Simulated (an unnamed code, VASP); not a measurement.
# Timings for Mg3V2O8: PBE and r²SCAN

The system is a crystal of composition Mg3V2O8. A run at the r²SCAN level (13 atoms, 5×5×5 k mesh) took 7.3 min in VASP, with 1 MPI rank on an Intel Xeon 6975P-C (Granite Rapids).

Starting cell: 13 atoms, space group R-3m, edges of 5.739 Å, angles of 63°, 10.96 Å³ per atom. Relaxation of the atoms, computed with the unnamed code. Further output: populations and field gradients. Settings: plane waves to 420 eV with PAW; a 5×5×5 k mesh; no spin polarisation; PBE. Result: gap 3.32 eV.

Cell: 13 atoms, space group R-3m, edges of 5.739 Å, angles of 63°, 10.96 Å³ per atom. Single point with forces, stress and field gradients, run with VASP 6.6.1. Settings: plane waves to 580 eV with PAW (Mg, O, V_sv); a 5×5×5 k mesh; no spin polarisation. r²SCAN took 7.3 min with 1 MPI rank on an Intel Xeon 6975P-C (Granite Rapids). Result: gap 3.64 eV, pressure −0.9 GPa, largest force 0.105 eV/Å.

The time of r²SCAN includes a first step with PBE, which took 2.2 min. A busy host probably lengthened the run of r²SCAN.

Each step of the r²SCAN run was launched with `mpirun -np 1 vasp_std > vasp.out`.

Each time is the wall time of a single run on a host shared with other jobs, which makes it rough. Gaps are read on the k mesh, which can miss the band edges. The results hold for the settings shown, and need not be converged.
